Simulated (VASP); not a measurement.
NaTaSnO5 at 2 levels of theory: results, times and hardware

The system is a crystal of composition NaTaSnO5. A run at the r²SCAN level (16 atoms, 5×5×4 k mesh) finished in 38 min in VASP, with 1 MPI rank on an Intel Xeon.

Cell: 16 atoms, space group C2/c, edges of 5.837, 5.837 and 7.691 Å, angles of 75.2°, 75.2° and 105°, 14.36 Å³ per atom. Single point with forces and stress, run with VASP 6.6.1. Settings: plane waves to 520 eV with PAW (Na_pv, O, Sn_d, Ta_pv); a 5×5×4 k mesh; no spin polarisation. PBE took 21 min with 1 MPI rank on an Intel Xeon Platinum 8481C (Sapphire Rapids). Result: gap 3.38 eV, pressure 9.6 GPa, largest force 6.064 eV/Å.

The forces show that the atoms are well away from equilibrium.

Another cell: 16 atoms, space group C2/c, edges of 5.778, 5.778 and 7.608 Å, angles of 75.2°, 75.2° and 105°, 13.91 Å³ per atom. Single point with forces and stress, run with VASP 6.6.1. Settings: plane waves to 520 eV with PAW (Na_pv, O, Sn_d, Ta_pv); a 5×5×4 k mesh; no spin polarisation. r²SCAN took 38 min with 1 MPI rank on an Intel Xeon. Result: gap 4.02 eV, pressure 11.9 GPa, largest force 6.665 eV/Å.

The forces show that the atoms are well away from equilibrium. The time of r²SCAN includes a first step with PBE, which took 15 min.

Each step of the r²SCAN run was launched with:
    mpirun -np 1 vasp_std > vasp.out

Times are wall-clock times, each measured once on a shared host, where other jobs can slow it. Gaps are read on the k mesh, which can miss the band edges. Results belong to these settings; their convergence is not shown here.
